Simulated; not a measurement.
# What PBE and r²SCAN cost for LiTiO2

The system is a crystal of composition LiTiO2. A relaxation of cell and atoms at the r²SCAN level (8 atoms, 14×14×14 k mesh) took 5.7 min, on 1 thread of an Arm Neoverse V1. Every run below took under ten minutes.

Starting cell: 8 atoms, space group I4_1/amd, edges of 5.127 Å, angles of 133.3°, 133.3° and 68.2°, 8.78 Å³ per atom. Relaxations of cell and atoms, computed with an electronic-structure code. Settings: a 14×14×14 k mesh; no spin polarisation. Hardware for each run: 1 thread of an Arm Neoverse V1.
- PBE (plane waves to 420 eV with PAW): 2.7 min; relaxed volume 8.79 Å³/atom, no gap
- r²SCAN (plane waves to 500 eV with PAW): 5.7 min; relaxed volume 8.59 Å³/atom, no gap

No ratio is drawn from the two times, since the runs differ in settings.

The r²SCAN run was launched with `dft run input.yaml --threads 1 --pin off --max-ram 2560MiB --backend cpu --events-out ev --progress --plain --runs-dir out`.

Each time is the wall time of a single run on a shared host, where other jobs can slow it. The times of the program are those of a development build of December 2026. The results hold for the settings shown, and need not be converged.
